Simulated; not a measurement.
# CH5FGeSn at 2 levels of theory: results, times and hardware

CH5FGeSn (SMILES [F][GeH2][CH2][SnH]) has 9 atoms, and is taken here as neutral and with spin multiplicity 1. A run at the r²SCAN-D4/def2-SVP level (111 basis functions) finished in 2.1 s, on 2 threads of an Arm Neoverse V1.

Neighbour distances include: Sn–C 2.28 Å, Ge–F 1.79 Å, Ge–C 1.97 Å, Sn–H 1.81 Å. Single points, run with an electronic-structure code. Each one ran with 2 threads of an Arm Neoverse V1.

| Method | Basis | Energy (hartree) | Wall time | Notes |
| --- | --- | --- | --- | --- |
| r²SCAN-D4 | def2-SVP (111 functions) | −2431.89940 | 2.1 s | no search from other starts; core potential |
| HF | STO-3G (60 functions) | −8153.37545 | 0.58 s |  |

No cost ratio is given, since the runs differ in settings.

The r²SCAN-D4/def2-SVP run was launched with `dft run input.yaml --threads 2 --pin off --max-ram 4350MiB --events-out events.jsonl --progress --plain --runs-dir runs`.

Times are wall-clock times, each measured once on a shared host, where other jobs can slow it. The program was a development build of December 2026, and later builds may differ in speed. Unless noted, its times include a search for a lower state from other starts. Results belong to these settings; their convergence is not shown here.
